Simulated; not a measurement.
# Timings for V2GeO2: PBE and r²SCAN

The system is a crystal of composition V2GeO2. A run at the r²SCAN level (5 atoms, 12×12×4 k mesh) took 70 s, on 1 thread of an Intel Xeon Platinum 8259CL (Cascade Lake).

Cell: 5 atoms, space group P-3m1, edges of 3.068, 3.068 and 8.693 Å, angles of 90°, 90° and 120°, 14.17 Å³ per atom. Single points with forces, stress and populations, run with an electronic-structure code. Settings: a 12×12×4 k mesh; spin-polarised. Hardware for each run: 1 thread of an Intel Xeon Platinum 8259CL (Cascade Lake).

| Method | Basis | Gap (eV) | Pressure (GPa) | Largest force (eV/Å) | Net moment (μB) | Wall time | Notes |
| --- | --- | --- | --- | --- | --- | --- | --- |
| PBE | PAW, 420 eV | none | 0.0 | 0.001 | 3.58 | 2.1 min | started from an earlier run; also bands on a path, DOS, Bader charges and fields on a grid |
| r²SCAN | PAW, 500 eV | none | −1.2 | 0.375 | 3.83 | 70 s |  |

No cost ratio is given, since the runs differ in settings.

The r²SCAN run was launched with `dft run input.yaml --threads 1 --pin off --max-ram 2560MiB --backend cpu --events-out ev --progress --plain --runs-dir out`.

Each time is the wall time of a single run on a shared host, where other jobs can slow it. The times of the program are those of a development build of December 2026. With spin, its times can include a search for a lower state. Some runs may not have reached the lowest state. The results hold for the settings shown, and need not be converged.
